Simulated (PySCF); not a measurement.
# What BP86 and PBE0 cost for C4H2BrClO

C4H2BrClO (SMILES C=C(Br)C(Cl)=C=O) has 9 atoms, and is taken here as neutral and with spin multiplicity 1. An NMR calculation at the PBE0/pcSseg-1 level (160 basis functions) took 62 s in PySCF, on 1 thread of an Intel Xeon at 2.5 GHz. Every run below took under five minutes.

Neighbour distances include: C–Br 1.92 Å, C–Cl 1.76 Å, C–O 1.16 Å, C–C 1.31 to 1.44 Å. NMR calculations, computed with PySCF 2.14.0 (with in-house routines). Settings: density fitting.
- BP86 (pcSseg-0, 87 functions; also field gradients and a triplet excitation): 16 s on 1 thread of an Arm Neoverse V2; mean C shielding 51.6 ppm, mean H shielding 27.68 ppm, HOMO–LUMO gap 2.22 eV
- PBE0 (pcSseg-1, 160 functions; also fields on a grid): 62 s on 1 thread of an Intel Xeon at 2.5 GHz; mean C shielding 52.4 ppm, mean H shielding 26.04 ppm, HOMO–LUMO gap 4.45 eV

No cost ratio is given, since the runs differ in hardware and settings.

Each time is the wall time of a single run on a host shared with other jobs, which makes it rough. The results hold for the settings shown, and need not be converged.
